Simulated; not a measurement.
# What PBE and MP2 cost for C10H9NO2W

C10H9NO2W has 23 atoms, and is taken here as neutral and with spin multiplicity 3, which need not be its ground state. A run at the MP2/def2-SVP level (259 basis functions) finished in 36 s, on 4 threads of an Arm Neoverse V1, building on an earlier run. Every run below took under five minutes.

Neighbour distances include: W–N 2.05 Å, W–C 1.96 to 2.81 Å, C–O 1.18 Å, C–N 1.18 Å. Single points, run with an electronic-structure code. Settings: def2-SVP (259 functions); unrestricted; no search from other starts; core potential; started from an earlier run. Each one ran with 4 threads of an Arm Neoverse V1.

| Method | Energy (hartree) | Correlation energy (hartree) | Wall time | Notes |
| --- | --- | --- | --- | --- |
| LDA | −653.19304 | – | 7.5 s |  |
| PBE-D4 | −657.71041 | – | 14 s |  |
| B97M-V | −658.26429 | – | 67 s |  |
| r²SCAN-D4 | −658.04715 | – | 33 s |  |
| PBE0-D4 | −657.65700 | – | 15 s |  |
| MP2 | −656.18220 | −2.22389 | 36 s | 13 frozen orbitals |

No ratio to PBE-D4 is drawn for the higher levels, because of a start from an earlier run. ⟨S²⟩ of the unrestricted determinant reaches 2.19, against 2.00 for a pure spin state.

The MP2 run was launched with `dft run in.yaml --threads 4 --pin off --events-out ev --progress --plain --max-ram 6963MiB`.

Each time is the wall time of a single run on a host shared with other jobs, which makes it rough. The times of the program are those of a development build of December 2026. Results belong to these settings; their convergence is not shown here.
